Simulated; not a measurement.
# MgBSi127 at 2 levels of theory: results, times and hardware

The system is a supercell of composition MgBSi127 with a charge of +1 per cell. A run at the HSE06 level (129 atoms, 1×1×1 shifted k mesh) needed 58 s, on one NVIDIA GB200 GPU and 8 threads of an Arm Neoverse V2. Every run below took under a minute.

Cell: 129 atoms, edges of 15.366 Å, angles of 60°, 19.89 Å³ per atom. Single points with forces, populations and analysis of states, run with an electronic-structure code. Settings: a 1×1×1 shifted k mesh; no spin polarisation; symmetry off. Each one ran with one NVIDIA GB200 GPU and 8 threads of an Arm Neoverse V2.
- r²SCAN (plane waves to 500 eV with PAW): 9.7 s; gap 0.94 eV, largest force 0.115 eV/Å
- HSE06 (plane waves to 420 eV with PAW): 58 s; gap 1.35 eV, largest force 0.090 eV/Å

No ratio is drawn from the two times, since the runs differ in settings.

The HSE06 run was launched with `dft run in.yaml --threads 8 --pin off --max-ram 118750MiB --runs-dir r --events-out ev --progress --plain --backend cuda --devices 0, --max-vram 170GiB`.

Times are wall-clock times, each measured once on a shared host, where other jobs can slow it. Other jobs may have used the GPU too. The program was a development build of December 2026, and later builds may differ in speed. Gaps lie between the cell's highest filled and lowest empty level on the k mesh. The results hold for the settings shown, and need not be converged.
